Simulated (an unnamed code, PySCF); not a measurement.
C6H10O2: results and run times by method

C6H10O2 (SMILES COC(=O)C1CCC1) has 18 atoms, and is taken here as neutral and with spin multiplicity 1. A run at the CCSD(T)/def2-TZVPP level (388 basis functions) took 13 s in the unnamed code, on one NVIDIA H100 GPU and 2 threads of an AMD EPYC 7R13 (Zen 3).

Neighbour distances: C–O 1.20 to 1.42 Å, C–C 1.50 to 1.55 Å, C–H 1.09 Å. Single points, computed with the unnamed code. Each one ran with one NVIDIA H100 GPU and 2 threads of an AMD EPYC 7R13 (Zen 3).

Method      Basis                       Energy (hartree)  Correlation energy (hartree)  HOMO–LUMO gap (eV)  Dipole (D)  Wall time  Notes
LDA         def2-TZVPP (388 functions)  −381.98621        –                             5.30                –           4.8 s
BLYP-D4     def2-TZVPP (388 functions)  −385.12530        –                             5.37                –           3.6 s
B97M-V      def2-TZVPP (388 functions)  −385.20695        –                             6.15                –           3.6 s
r²SCAN-D4   def2-TZVPP (388 functions)  −385.02947        –                             5.90                1.63        4.5 s      also forces
HSE06-D4    def2-TZVPP (388 functions)  −384.78911        –                             7.29                –           3.7 s
PBE0-D4     def2-TZVPP (388 functions)  −384.81084        –                             8.09                –           4.2 s
r²SCAN0-D4  def2-TZVPP (388 functions)  −384.98496        –                             8.46                –           4.3 s
B2PLYP      def2-TZVPP (388 functions)  −384.92623        –                             –                   –           3.4 s      8 frozen orbitals
MP2         def2-QZVPP (756 functions)  −384.47400        −1.56559                      –                   –           7.0 s      8 frozen orbitals
RPA@PBE     def2-TZVPP (388 functions)  −385.15425        −2.35006                      –                   –           6.5 s      8 frozen orbitals
CCSD(T)     def2-TZVPP (388 functions)  −384.46921        −1.57796                      –                   –           13 s       8 frozen orbitals

No ratio to LDA/def2-TZVPP is drawn for the higher levels, because of different settings or a GPU on a shared host.

Neighbour distances: C–O 1.20 to 1.42 Å, C–C 1.50 to 1.55 Å, C–H 1.09 Å. TDDFT calculations with polarisability, computed with PySCF 2.14.0 (with in-house routines). Settings: def2-SVPD (246 functions); density fitting. Each one ran with 1 thread of an Arm Neoverse V2.

Method  Lowest singlet excitation (eV)  HOMO–LUMO gap (eV)  Notes
PW91    5.63                            5.44                1 singlet and 5 triplets
PBE0    5.95                            8.16                6 singlets and 2 triplets

The CCSD(T)/def2-TZVPP run was launched with:
    dft run in.yaml --threads 2 --pin off --events-out ev --progress --plain --max-ram 32768MiB --backend cuda --devices 0, --max-vram 18GiB

Each time is the wall time of a single run on a host shared with other jobs, which makes it rough. Other jobs may have used the GPU too. The times of the unnamed code are those of a development build of December 2026. Unless noted, its times include a search for a lower state from other starts. The results hold for the settings shown, and need not be converged.
